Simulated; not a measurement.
# C4H6BrCl at 4 levels of theory: results, times and hardware

C4H6BrCl (SMILES ClC1CCC1Br) has 12 atoms, and is taken here as neutral and with spin multiplicity 1. A run at the CCSD(T)/def2-SVP level (136 basis functions) took 45 s, on 2 threads of an Arm Neoverse V2.

Neighbour distances: C–Br 1.95 Å, C–Cl 1.79 Å, C–C 1.53 to 1.55 Å, C–H 1.10 Å. Single points, computed with an electronic-structure code. Each one ran with 2 threads of an Arm Neoverse V2.

| Method | Basis | Energy (hartree) | Correlation energy (hartree) | HOMO–LUMO gap (eV) | Dipole (D) | Wall time | Notes |
| --- | --- | --- | --- | --- | --- | --- | --- |
| PBE0 | def2-SVPD (196 functions) | −3189.19156 | – | 7.60 | 2.73 | 11 s | also forces |
| MP2 | def2-TZVPP (298 functions) | −3188.06491 | −1.14067 | – | – | 14 s | 18 frozen orbitals |
| CCSD(T) | def2-SVP (136 functions) | −3187.28030 | −1.00151 | – | – | 45 s | 18 frozen orbitals |

No ratio to PBE0/def2-SVPD is drawn for MP2/def2-TZVPP or CCSD(T)/def2-SVP, since the runs differ in settings.

Another geometry was used too. Neighbour distances: C–Br 1.94 Å, C–Cl 1.77 Å, C–C 1.53 to 1.54 Å, C–H 1.09 Å. Single point, run with an electronic-structure code. Settings: def2-SVP (136 functions); no search from other starts. r²SCAN-D4 took 3.6 s on 2 threads of an Arm Neoverse V2. Result: energy −3189.66484 hartree, HOMO–LUMO gap 5.60 eV.

The CCSD(T)/def2-SVP run was launched with `dft run input.yaml --threads 2 --pin off --max-ram 5220MiB --events-out events.jsonl --progress --plain --runs-dir runs`.

Times are wall-clock times, each measured once on a host shared with other jobs, which makes it rough. The program was a development build of December 2026, and later builds may differ in speed. Unless noted, its times include a search for a lower state from other starts. The results hold for the settings shown, and need not be converged.
